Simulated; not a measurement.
# C5H6BNSi at 3 levels of theory: results, times and hardware

C5H6BNSi (SMILES N#CC1=C([SiH3])C=CB1) has 14 atoms, and is taken here as neutral and with spin multiplicity 1. A run at the CCSD(T)/def2-SVP level (146 basis functions) finished in 50 s, on 2 threads of an Arm Neoverse V2.

Neighbour distances include: Si–C 1.89 Å, C–N 1.16 Å, C–C 1.35 to 1.52 Å, B–C 1.57 to 1.60 Å. Single points, computed with an electronic-structure code. Each one ran with 2 threads of an Arm Neoverse V2.

| Method | Basis | Energy (hartree) | Correlation energy (hartree) | Wall time | Notes |
| --- | --- | --- | --- | --- | --- |
| MP2 | def2-TZVPP (343 functions) | −562.11081 | −1.16546 | 19 s | 12 frozen orbitals |
| CCSD(T) | def2-SVP (146 functions) | −561.60619 | −1.06459 | 50 s | 12 frozen orbitals |

No cost ratio is given, since the runs differ in settings.

Another geometry was used too. Neighbour distances include: Si–C 1.88 Å, C–N 1.15 Å, C–C 1.34 to 1.49 Å, B–C 1.57 to 1.59 Å. Single point, run with an electronic-structure code. Settings: def2-SVP (146 functions); no search from other starts. r²SCAN-D4 took 3.6 s on 2 threads of an Arm Neoverse V2. Result: energy −562.66573 hartree, HOMO–LUMO gap 1.73 eV.

The CCSD(T)/def2-SVP run was launched with `dft run input.yaml --threads 2 --pin off --max-ram 5220MiB --events-out events.jsonl --progress --plain --runs-dir runs`.

Each time is the wall time of a single run on a host shared with other jobs, which makes it rough. The times of the program are those of a development build of December 2026. Unless noted, its times include a search for a lower state from other starts. The results hold for the settings shown, and need not be converged.
